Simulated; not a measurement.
The cost of calculations on C2HOZn

C2HOZn has 5 atoms, and is taken here with a charge of +1 and with spin multiplicity 1. A run at the CCSD(T)/def2-TZVP level (147 basis functions) finished in 3.0 min, on 1 thread of an AMD EPYC (Zen 3). Every run below took under five minutes.

Neighbour distances: Zn–C 1.88 Å, C–O 1.15 Å, C–C 1.33 Å, C–H 1.09 Å. Single points, run with an electronic-structure code. Each run used 1 thread of an AMD EPYC (Zen 3).

Method   Basis                       Energy (hartree)  Correlation energy (hartree)  HOMO–LUMO gap (eV)  Wall time  Notes
PBE0     def2-TZVPD (174 functions)  −1930.71688       –                             2.47                8.7 s      also forces
CCSD(T)  def2-TZVP (147 functions)   −1929.84934       −1.12946                      –                   3.0 min    8 frozen orbitals

No cost ratio is given, since the runs differ in settings.

Another geometry was used too. Neighbour distances: Zn–C 1.94 Å, C–O 1.14 Å, C–C 1.31 Å, C–H 1.08 Å. Single point, computed with an electronic-structure code. Settings: def2-SVP (78 functions); no search from other starts. r²SCAN-D4 took 4.8 s on 1 thread of an AMD EPYC (Zen 3). Result: energy −1930.60815 hartree.

The CCSD(T)/def2-TZVP run was launched with:
    dft run input.yaml --threads 1 --pin off --max-ram 2610MiB --events-out events.jsonl --progress --plain --runs-dir runs

Times are wall-clock times, each measured once on a host shared with other jobs, which makes it rough. The times of the program are those of a development build of December 2026. Unless noted, its times include a search for a lower state from other starts. The results hold for the settings shown, and need not be converged.
